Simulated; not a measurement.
How long does CCSD(T) take for InBGeH3Cl?

InBGeH3Cl has 7 atoms, and is taken here as neutral and with spin multiplicity 1. A run at the CCSD(T)/def2-SVP level (105 basis functions) needed 12 s, on 2 threads of an Arm Neoverse V1. Every run below took under a minute.

Neighbour distances: In–B 2.47 Å, Ge–Cl 2.25 Å, B–Ge 2.13 Å, B–H 1.24 Å. Single points, run with an electronic-structure code. Settings: core potential. Each run used 2 threads of an Arm Neoverse V1.

Method   Basis                       Energy (hartree)  Correlation energy (hartree)  Wall time  Notes
MP2      def2-TZVPP (213 functions)  −2751.38450       −0.82413                      12 s       19 frozen orbitals
CCSD(T)  def2-SVP (105 functions)    −2750.68290       −0.57938                      12 s       19 frozen orbitals

No cost ratio is given, since the runs differ in settings.

Another geometry was used too. Neighbour distances: In–B 2.60 Å, Ge–Cl 2.20 Å, B–Ge 2.14 Å, B–H 1.23 to 1.24 Å. Single point, computed with an electronic-structure code. Settings: def2-SVP (105 functions); no search from other starts; core potential. r²SCAN-D4 took 2.2 s on 2 threads of an Arm Neoverse V1. Result: energy −2753.61723 hartree.

The CCSD(T)/def2-SVP run was launched with:
    dft run input.yaml --threads 2 --pin off --max-ram 4350MiB --events-out events.jsonl --progress --plain --runs-dir runs

Each time is the wall time of a single run on a shared host, where other jobs can slow it. The program was a development build of December 2026, and later builds may differ in speed. Unless noted, its times include a search for a lower state from other starts. Results belong to these settings; their convergence is not shown here.
